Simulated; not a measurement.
The cost of calculations on In64P63F

The system is a supercell of composition In64P63F with a charge of +2 per cell. A run at the HSE06 level (128 atoms, 1×1×1 shifted k mesh) finished in 1.8 min, on one NVIDIA H100 GPU and 4 threads of an AMD EPYC 7R13 (Zen 3), building on an earlier run. Every run below took under five minutes.

Cell: 128 atoms, edges of 16.711 Å, angles of 60°, 25.78 Å³ per atom. Single points with forces, computed with an electronic-structure code. Settings: no spin polarisation. Each one ran with one NVIDIA H100 GPU and 4 threads of an AMD EPYC 7R13 (Zen 3).

Method  Basis                         k mesh         Gap (eV)  Largest force (eV/Å)  Wall time  Notes
PBE     PAW (an earlier set), 420 eV  2×2×2 shifted  0.90      0.029                 45 s       started from an earlier run; also populations and analysis of states
r²SCAN  PAW (an earlier set), 500 eV  2×2×2 shifted  1.14      0.127                 36 s
HSE06   PAW (an earlier set), 420 eV  1×1×1 shifted  1.55      0.158                 1.8 min    started from an earlier run; also populations and analysis of states

No ratio to PBE is drawn for r²SCAN or HSE06, since the runs differ in settings. At one k point in this cell, the results of HSE06 may be off.

Each time is the wall time of a single run on a shared host, where other jobs can slow it. Other jobs may have used the GPU too. The program was a development build of December 2026, and later builds may differ in speed. Gaps lie between the cell's highest filled and lowest empty level on the k mesh. Results belong to these settings; their convergence is not shown here.
